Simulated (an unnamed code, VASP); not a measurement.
# BaC2 at 11 levels of theory: results, times and hardware

The system is a crystal of composition BaC2.

Cell: 3 atoms, space group I4/mmm, edges of 4.788 Å, angles of 125.2°, 125.2° and 81.2°, 23.53 Å³ per atom. Single points, computed with the unnamed code. Settings: no spin polarisation.

| Method | Basis | k mesh | Gap (eV) | Pressure (GPa) | Largest force (eV/Å) | Hardware | Notes |
| --- | --- | --- | --- | --- | --- | --- | --- |
| PBE | PAW, 420 eV | 6×6×6 | 1.67 | −0.6 | 0.098 | 1 thread, Arm Neoverse V1 | also forces and stress |
| r²SCAN | PAW, 500 eV | 5×5×5 | 2.09 | −1.3 | 0.720 | 2 threads, Arm Neoverse V1 | also forces, stress and fields on a grid |
| HSE06 | PAW, 420 eV | 6×6×6 | 2.90 | −1.7 | 0.927 | 1 × NVIDIA H100 + 2 threads, AMD EPYC 7R13 (Zen 3) | also forces, stress and bands on a path |
| PBE0 | PAW, 420 eV | 6×6×6 | 3.64 | −1.7 | 0.960 | 1 × NVIDIA H100 + 2 threads, AMD EPYC 7R13 (Zen 3) | also forces, stress, bands on a path and fields on a grid |
| G₀W₀@HSE06 | PAW, 420 eV | 6×6×6 | 3.96 | – | – | 1 × NVIDIA H100 + 2 threads, AMD EPYC 7R13 (Zen 3) | 210 empty bands; screening to 120 eV; contour deformation |
| G₀W₀@PBE | PAW, 420 eV | 6×6×6 | 3.49 | – | – | 1 × NVIDIA H100 + 2 threads, AMD EPYC 7R13 (Zen 3) | 523 empty bands; screening to 220 eV; contour deformation |
| G₀W₀@PBEsol | PAW, 420 eV | 6×6×6 | 3.49 | – | – | 1 × NVIDIA H100 + 2 threads, AMD EPYC 7R13 (Zen 3) | 523 empty bands; screening to 220 eV; contour deformation |

No ratio to PBE is drawn for the higher levels, since the runs differ in hardware and settings. From PBE to HSE06 the gap goes from 1.67 to 2.90 eV. The 3.96 eV of G₀W₀@HSE06 is a quasiparticle gap; its starting point has 2.90 eV.

The cell is the same as above. Single points, run with VASP 6.6.1. Settings: no spin polarisation.

| Method | Basis | k mesh | Gap (eV) | Pressure (GPa) | Largest force (eV/Å) | Wall time | Hardware | Notes |
| --- | --- | --- | --- | --- | --- | --- | --- | --- |
| LDA | PAW (Ba_sv, C), 520 eV | 10×10×10 | 1.45 | −3.6 | 0.536 | 79 s | 1 MPI rank, Intel Xeon Platinum 8488C (Sapphire Rapids) | also forces, stress and fields on a grid |
| r²SCAN | PAW (Ba_sv, C), 520 eV | 10×10×10 | 1.94 | −0.7 | 0.585 | 4.8 min | 1 MPI rank, Intel Xeon Platinum 8488C (Sapphire Rapids) | also forces, stress and fields on a grid |
| HSE06 | PAW (Ba_sv, C), 520 eV | 5×5×5 | 2.98 | −1.1 | 0.819 | 48 min | 1 MPI rank, AMD EPYC 7R13 (Zen 3) | also forces and stress |
| G₀W₀@PBE | PAW (Ba_sv_GW, C_GW), 450 eV | 4×4×4 | 3.22 | – | – | 5.7 min | 1 MPI rank, AMD EPYC 9R45 (Zen 5) | 123 bands; screening to 80 eV; PRECFOCK = Fast |
| evGW₀@PBE | PAW (Ba_sv_GW, C_GW), 450 eV | 4×4×4 | 3.55 | – | – | 11 min | 1 MPI rank, Intel Xeon 6975P-C (Granite Rapids) | 123 bands; screening to 80 eV; 4 iterations; PRECFOCK = Fast |
| evGW₀@PBEsol | PAW (Ba_sv_GW, C_GW), 500 eV | 4×4×4 | 3.81 | – | – | 21 min | 4 MPI ranks, Intel Xeon Platinum 8488C (Sapphire Rapids) | 303 bands; screening to 150 eV; 4 iterations; PRECFOCK = Fast |

No ratio to LDA is drawn for the higher levels, because of different hardware or settings or possibly different loads on the hosts. The gap is 0.49 eV wider with r²SCAN than with LDA. The 3.22 eV of G₀W₀@PBE is a quasiparticle gap; its starting point has 1.67 eV. The forces show that the atoms are well away from equilibrium. The times of r²SCAN and HSE06 include a first step with PBE, which took 84 s and 20 s. Of the 21 min for evGW₀@PBEsol, the GW step itself took 19 min.

The starting cell is the same as above. Relaxations of cell and atoms, run with VASP 6.6.1. Settings: plane waves to 600 eV with PAW (Ba_sv, C); a 9×9×9 k mesh; no spin polarisation.

| Method | Relaxed volume (Å³/atom) | Gap (eV) | Wall time | Hardware |
| --- | --- | --- | --- | --- |
| PBE | 23.50 | 1.66 | 2.0 min | 1 MPI rank, Intel Xeon 6975P-C (Granite Rapids) |
| revTPSS | 23.22 | 1.77 | 20 min | 1 MPI rank, AMD EPYC 9R45 (Zen 5) |

No ratio is drawn from the two times, since the runs differ in hardware and settings. The cell relaxes to 23.22 Å³ per atom with revTPSS, against 23.50 with PBE.

The revTPSS run was launched with `mpirun -np 1 vasp_std > vasp.out`.

Each time is the wall time of a single run on a host shared with other jobs, which makes it rough. The unnamed code was a development build of December 2026. Gaps are read on the k mesh, which can miss the band edges. The results hold for the settings shown, and need not be converged.
